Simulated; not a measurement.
# How long does PBE0 take for GeH4O4?

GeH4O4 has 9 atoms, and is taken here as neutral and with spin multiplicity 3, which need not be its ground state. A run at the PBE0-D4/def2-TZVP level (196 basis functions) finished in 24 s, on 4 threads of an Intel Xeon at 2.7 GHz.

Neighbour distances: Ge–O 1.78 Å, O–H 0.98 Å. Single points, run with an electronic-structure code. Settings: def2-TZVP (196 functions); unrestricted; no search from other starts. Each run used 4 threads of an Intel Xeon at 2.7 GHz.

| Method | Energy (hartree) | Wall time | Notes |
| --- | --- | --- | --- |
| PBE-D4 | −2379.72543 | 4.6 s | started from an earlier run |
| r²SCAN-D4 | −2380.17863 | 8.0 s | started from an earlier run |
| PBE0-D4 | −2379.73356 | 24 s |  |

No ratio to PBE-D4 is drawn for r²SCAN-D4 or PBE0-D4, because of different settings or a start from an earlier run.

The PBE0-D4 run was launched with `dft run in.yaml --threads 4 --pin off --events-out ev --progress --plain --max-ram 3916MiB`.

Times are wall-clock times, each measured once on a shared host, where other jobs can slow it. The program was a development build of December 2026, and later builds may differ in speed. Results belong to these settings; their convergence is not shown here.
